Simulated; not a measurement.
# How long does HSE06 take for CsHF2?

The system is a crystal of composition CsHF2. A run at the HSE06 level (8 atoms, 4×4×4 k mesh) needed 76 s, on 4 threads of an Arm Neoverse V2.

Cell: 8 atoms, space group I4/mcm, edges of 5.827 Å, angles of 116.7°, 116.7° and 95.8°, 18.26 Å³ per atom. Single points with forces, stress and bands on a path, computed with an electronic-structure code. Settings: no spin polarisation. Hardware for each run: 4 threads of an Arm Neoverse V2.

| Method | Basis | k mesh | Gap (eV) | Pressure (GPa) | Largest force (eV/Å) | Wall time |
| --- | --- | --- | --- | --- | --- | --- |
| PBE | PAW, 420 eV | 6×6×6 | 6.66 | 1.8 | 0.249 | 4.1 s |
| r²SCAN | PAW, 500 eV | 6×6×6 | 7.33 | 0.0 | 0.004 | 5.1 s |
| HSE06 | PAW, 420 eV | 4×4×4 | 8.62 | 0.6 | 0.188 | 76 s |
| PBE0 | PAW, 420 eV | 4×4×4 | 9.39 | 0.5 | 0.178 | 77 s |

No ratio to PBE is drawn for r²SCAN, HSE06 or PBE0, since the runs differ in settings.

Starting cell: 8 atoms, space group I4/mcm, edges of 5.946 Å, angles of 116.3°, 116.3° and 96.5°, 19.48 Å³ per atom. Relaxation of cell and atoms, computed with an electronic-structure code. Settings: plane waves to 500 eV with PAW; a 6×6×6 k mesh; no spin polarisation. r²SCAN took 17 s on 4 threads of an Arm Neoverse V2. Result: relaxed volume 18.26 Å³/atom, gap 7.33 eV.

The HSE06 run was launched with `dft run input.yaml --threads 4 --pin off --max-ram 5529MiB --backend cpu --events-out ev --progress --plain --runs-dir out`.

Each time is the wall time of a single run on a host shared with other jobs, which makes it rough. The times of the program are those of a development build of December 2026. Gaps are read on the k mesh, which can miss the band edges. Results belong to these settings; their convergence is not shown here.
